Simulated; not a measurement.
# CH8GaSbSi: results and run times by method

CH8GaSbSi (SMILES [SiH3][GaH][CH2][SbH2]) has 12 atoms, and is taken here as neutral and with spin multiplicity 1. A run at the r²SCAN-D4/def2-SVP level (130 basis functions) took 2.8 s, on 2 threads of an Intel Xeon Platinum 8259CL (Cascade Lake).

Neighbour distances include: C–Sb 2.16 Å, Ga–Si 2.41 Å, Ga–C 2.04 Å, Sb–H 1.70 to 1.71 Å. Single points, run with an electronic-structure code. Hardware for each run: 2 threads of an Intel Xeon Platinum 8259CL (Cascade Lake).
- r²SCAN-D4 (def2-SVP, 130 functions; no search from other starts; core potential): 2.8 s; energy −2497.12951 hartree
- HF (STO-3G, 67 functions): 3.9 s; energy −8479.87908 hartree

No ratio is drawn from the two times, since the runs differ in settings.

The r²SCAN-D4/def2-SVP run was launched with `dft run input.yaml --threads 2 --pin off --max-ram 4350MiB --events-out events.jsonl --progress --plain --runs-dir runs`.

Each time is the wall time of a single run on a host shared with other jobs, which makes it rough. The program was a development build of December 2026, and later builds may differ in speed. Unless noted, its times include a search for a lower state from other starts. Results belong to these settings; their convergence is not shown here.
